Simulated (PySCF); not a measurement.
# C9H10 at 2 levels of theory: results, times and hardware

C9H10 (SMILES C#CC#CC(C=C)CC) has 19 atoms, and is taken here as neutral and with spin multiplicity 1. An NMR calculation at the PBE0/pcSseg-1 level (203 basis functions) took 34 s in PySCF, on 1 thread of an Arm Neoverse V1. Every run below took under five minutes.

Neighbour distances: C–C 1.22 to 1.54 Å, C–H 1.07 to 1.11 Å. TDDFT calculation with polarisability, computed with PySCF 2.14.0 (with in-house routines). Settings: def2-SVPD (260 functions); density fitting; continuum solvent, dimethylsulfoxide. ωB97X-D (6 singlets) took 72 s on 1 thread of an Arm Neoverse V1. Result: lowest singlet excitation 4.73 eV, HOMO–LUMO gap 9.96 eV.

The geometry is the same as above. NMR calculation, run with PySCF 2.14.0 (with in-house routines). Settings: pcSseg-1 (203 functions); density fitting; continuum solvent, methanol. PBE0 took 34 s on 1 thread of an Arm Neoverse V1. Result: mean C shielding 111.1 ppm, mean H shielding 28.43 ppm, HOMO–LUMO gap 6.48 eV.

Times are wall-clock times, each measured once on a shared host, where other jobs can slow it. The results hold for the settings shown, and need not be converged.
